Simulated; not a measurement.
# What PBE and B3LYP cost for Si2H2O3

Si2H2O3 (SMILES O[Si+](O)O[Si]) has 7 atoms, and is taken here with a charge of +1 and with spin multiplicity 2. A geometry optimisation at the B3LYP-D4/def2-TZVPP level (205 basis functions) finished in 2.0 min, on 4 threads of an Arm Neoverse V1.

Neighbour distances at the start: Si–O 1.59 to 1.78 Å, O–H 0.98 Å. Geometry optimisations, run with an electronic-structure code. Settings: unrestricted.
- PBE-D4 (def2-SVP, 88 functions): 13 s on 4 threads of an Arm Neoverse V1; energy −804.80480 hartree
- r²SCAN-D4 (def2-TZVPP, 205 functions): 4.3 min on 4 threads of an Arm Neoverse V1; energy −805.66992 hartree
- HF (6-31G*, 87 functions): 12 s on 4 threads of an Arm Neoverse V1; energy −803.45413 hartree
- B3LYP-D4 (def2-TZVPP, 205 functions): 2.0 min on 4 threads of an Arm Neoverse V1; energy −805.87901 hartree
- PBE0-D4 (def2-TZVPP, 205 functions): 9.0 min on 4 threads of an AMD EPYC (Zen 3); energy −805.34823 hartree

No ratio to PBE-D4/def2-SVP is drawn for r²SCAN-D4/def2-TZVPP, B3LYP-D4/def2-TZVPP or PBE0-D4/def2-TZVPP, since the runs differ in hardware or settings.

The B3LYP-D4/def2-TZVPP run was launched with `dft run input.yaml --threads 4 --pin off --max-ram 10240MiB --backend cpu --events-out ev --progress --plain --runs-dir out`.

Times are wall-clock times, each measured once on a host shared with other jobs, which makes it rough. The times of the program are those of a development build of December 2026. Unless noted, its times include a search for a lower state from other starts. The results hold for the settings shown, and need not be converged.
